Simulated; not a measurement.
# Timings for Hf3H: PBE and r²SCAN

The system is a crystal of composition Hf3H. A run at the r²SCAN level (8 atoms, 12×12×2 k mesh) took 52 s, on 1 thread of an Intel Xeon at 2.7 GHz.

Cell: 8 atoms, space group P-3m1, edges of 3.212, 3.212 and 15.701 Å, angles of 90°, 90° and 120°, 17.54 Å³ per atom. Single points with forces and stress, run with an electronic-structure code. Settings: no spin polarisation. Each one ran with 1 thread of an Intel Xeon at 2.7 GHz.
- PBE (plane waves to 420 eV with PAW; 6×6×2 mesh): 12 s; no gap, pressure 0.0 GPa, largest force 0.061 eV/Å
- r²SCAN (plane waves to 500 eV with PAW; 12×12×2 mesh): 52 s; no gap, pressure −1.1 GPa, largest force 0.096 eV/Å

No cost ratio is given, since the runs differ in settings.

The r²SCAN run was launched with `dft run input.yaml --threads 1 --pin off --max-ram 2560MiB --backend cpu --events-out ev --progress --plain --runs-dir out`.

Times are wall-clock times, each measured once on a host shared with other jobs, which makes it rough. The program was a development build of December 2026, and later builds may differ in speed. The results hold for the settings shown, and need not be converged.
